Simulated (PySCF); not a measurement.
# How long does B3LYP take for CH3BrF2Ge?

CH3BrF2Ge (SMILES [CH3][Ge]([F])([F])[Br]) has 8 atoms, and is taken here as neutral and with spin multiplicity 1. A run at the B3LYP/6-31G* level (121 basis functions) took 2.6 min in PySCF, on 1 thread of an Intel Xeon at 2.5 GHz (Skylake/Cascade Lake). Every run below took under ten minutes.

Neighbour distances: Ge–Br 2.27 Å, Ge–F 1.72 Å, Ge–C 1.92 Å, C–H 1.09 Å. Single points with forces, run with PySCF 2.14.0. Each one ran with 1 thread of an Intel Xeon at 2.5 GHz (Skylake/Cascade Lake).
- PBE (def2-SVPD, 169 functions): 3.9 min; energy −4889.21083 hartree, HOMO–LUMO gap 5.75 eV, dipole 3.18 D
- HF (def2-SVP, 121 functions): 59 s; energy −4885.64327 hartree, HOMO–LUMO gap 15.40 eV, dipole 3.52 D
- B3LYP (6-31G*, 121 functions; Cartesian functions): 2.6 min; energy −4890.37558 hartree, HOMO–LUMO gap 7.61 eV, dipole 3.23 D
- CAM-B3LYP (def2-SVPD, 169 functions): 8.4 min; energy −4890.33261 hartree, HOMO–LUMO gap 10.27 eV, dipole 3.33 D
- PBE0 (def2-SVP, 121 functions): 2.1 min; energy −4889.33385 hartree, HOMO–LUMO gap 8.35 eV, dipole 3.24 D

With matching settings and hardware, CAM-B3LYP/def2-SVPD took about 2.2 times as long as PBE/def2-SVPD. No ratio to PBE/def2-SVPD is drawn for B3LYP/6-31G* or PBE0/def2-SVP, since the runs differ in settings.

The B3LYP/6-31G* run was launched with `OMP_NUM_THREADS=1 python calc.py`.

Each time is the wall time of a single run on a shared host, where other jobs can slow it. Results belong to these settings; their convergence is not shown here.
